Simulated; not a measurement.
How long does RPA@PBE take for MoAu4?

MoAu4 has 5 atoms, and is taken here with a charge of −1 and with spin multiplicity 2. A run at the RPA@PBE/def2-TZVPD level (212 basis functions) needed 20 s, on 4 threads of an Arm Neoverse V2, building on an earlier run. Every run below took under a minute.

Neighbour distances: Au–Au 2.99 to 3.00 Å, Mo–Au 2.55 to 2.64 Å. Single points, computed with an electronic-structure code. Settings: def2-TZVPD (212 functions); unrestricted; no search from other starts; core potential; started from an earlier run. Each one ran with 4 threads of an Arm Neoverse V2.

Method     Energy (hartree)  Correlation energy (hartree)  Wall time  Notes
PBE-D4     −611.53256        –                             26 s       also forces
revPBE-D4  −611.74151        –                             20 s
r²SCAN-D4  −611.58843        –                             54 s
B3LYP-D4   −611.54271        –                             36 s
PBE0-D4    −611.26877        –                             39 s
PBE-QIDH   −610.40623        –                             39 s       no frozen orbitals
MP2        −608.97624        −2.20734                      40 s       no frozen orbitals
RPA@PBE    −609.48469        −2.88129                      20 s       no frozen orbitals

No ratio to PBE-D4 is drawn for the higher levels, since the runs differ in settings. ⟨S²⟩ of the unrestricted determinant reaches 2.57, against 0.75 for a pure spin state.

The RPA@PBE run was launched with:
    dft run in.yaml --threads 4 --pin off --events-out ev --progress --plain --max-ram 4787MiB

Times are wall-clock times, each measured once on a host shared with other jobs, which makes it rough. The times of the program are those of a development build of December 2026. Results belong to these settings; their convergence is not shown here.
